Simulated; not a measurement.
# Timings for C7H7OP: r²SCAN, CCSD(T) and more

C7H7OP (SMILES C=Cc1ccpcc1O) has 16 atoms, and is taken here as neutral and with spin multiplicity 1. A run at the CCSD(T)/def2-SVP level (165 basis functions) took 2.1 min, on 2 threads of an Arm Neoverse V1.

Neighbour distances include: C–P 1.74 Å, C–O 1.36 Å, C–C 1.35 to 1.47 Å, O–H 0.97 Å. Single points, run with an electronic-structure code. Hardware for each run: 2 threads of an Arm Neoverse V1.

| Method | Basis | Energy (hartree) | Correlation energy (hartree) | HOMO–LUMO gap (eV) | Dipole (D) | Wall time | Notes |
| --- | --- | --- | --- | --- | --- | --- | --- |
| PBE0 | def2-SVPD (243 functions) | −686.63473 | – | 4.50 | 1.03 | 18 s | also forces |
| MP2 | def2-TZVPP (388 functions) | −686.34375 | −1.49234 | – | – | 36 s | 13 frozen orbitals |
| CCSD(T) | def2-SVP (165 functions) | −685.67221 | −1.32458 | – | – | 2.1 min | 13 frozen orbitals |

No ratio to PBE0/def2-SVPD is drawn for MP2/def2-TZVPP or CCSD(T)/def2-SVP, since the runs differ in settings.

Another geometry was used too. Neighbour distances include: C–P 1.73 Å, C–O 1.36 Å, C–C 1.33 to 1.47 Å, O–H 0.97 Å. Single point, computed with an electronic-structure code. Settings: def2-SVP (165 functions); no search from other starts. r²SCAN-D4 took 6.0 s on 2 threads of an Arm Neoverse V1. Result: energy −686.92338 hartree, HOMO–LUMO gap 3.40 eV.

The CCSD(T)/def2-SVP run was launched with `dft run input.yaml --threads 2 --pin off --max-ram 5220MiB --events-out events.jsonl --progress --plain --runs-dir runs`.

Each time is the wall time of a single run on a shared host, where other jobs can slow it. The times of the program are those of a development build of December 2026. Unless noted, its times include a search for a lower state from other starts. Results belong to these settings; their convergence is not shown here.
